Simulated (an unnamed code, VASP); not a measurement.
# NaS: results and run times by method

The system is a crystal of composition NaS. A run at the r²SCAN level (2 atoms, 8×8×8 k mesh) needed 1.8 min in VASP, with 1 MPI rank on an AMD EPYC 7R13 (Zen 3).

Starting cell: 2 atoms, space group R-3m, edges of 4.478 Å, angles of 48.6°, 23.15 Å³ per atom. Relaxation of cell and atoms, run with the unnamed code. Settings: plane waves to 420 eV with PAW; a 6×6×6 k mesh; no spin polarisation; PBE. Result: relaxed volume 20.83 Å³/atom, no gap.

Another cell: 2 atoms, space group Pm-3m, edges of 3.373 Å, angles of 90°, 19.19 Å³ per atom. Single point with forces and stress, computed with VASP 6.6.1. Settings: plane waves to 550 eV with PAW (Na_pv, S); an 8×8×8 k mesh; no spin polarisation. r²SCAN took 1.8 min with 1 MPI rank on an AMD EPYC 7R13 (Zen 3). Result: no gap, pressure −0.1 GPa.

The time of r²SCAN includes a first step with PBE, which took 20 s. A busy host probably lengthened the run of r²SCAN.

Each step of the r²SCAN run was launched with `mpirun -np 1 vasp_std > vasp.out`.

Times are wall-clock times, each measured once on a shared host, where other jobs can slow it. The results hold for the settings shown, and need not be converged.
